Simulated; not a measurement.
# How long does CCSD(T) take for NaAlNH3?

NaAlNH3 has 6 atoms, and is taken here as neutral and with spin multiplicity 1. A run at the CCSD(T)/def2-TZVPP level (147 basis functions) finished in 25 s, on 2 threads of an Arm Neoverse V1. Every run below took under a minute.

Neighbour distances: Na–Al 3.42 Å, Al–N 2.25 Å, N–H 1.02 Å. Single points, computed with an electronic-structure code. Settings: def2-TZVPP (147 functions). Each run used 2 threads of an Arm Neoverse V1.

| Method | Energy (hartree) | Correlation energy (hartree) | HOMO–LUMO gap (eV) | Wall time | Notes |
| --- | --- | --- | --- | --- | --- |
| PBE-D4 | −460.95737 | – | – | 2.1 s |  |
| r²SCAN-D4 | −461.17038 | – | – | 4.6 s |  |
| B3LYP-D4 | −461.32065 | – | – | 2.3 s |  |
| PBE0-D4 | −460.99193 | – | 1.80 | 2.2 s |  |
| ωB97M-V | −461.20488 | – | – | 9.0 s |  |
| CCSD(T) | −460.47137 | −0.52038 | – | 25 s | 7 frozen orbitals |

With matching settings and hardware, r²SCAN-D4 took about 2.1 times as long as PBE-D4, ωB97M-V about 4.2 times and CCSD(T) about 12 times.

The CCSD(T) run was launched with `dft run in.yaml --threads 2 --pin off --events-out ev --progress --plain --max-ram 4352MiB`.

Times are wall-clock times, each measured once on a shared host, where other jobs can slow it. The program was a development build of December 2026, and later builds may differ in speed. Unless noted, its times include a search for a lower state from other starts. Results belong to these settings; their convergence is not shown here.
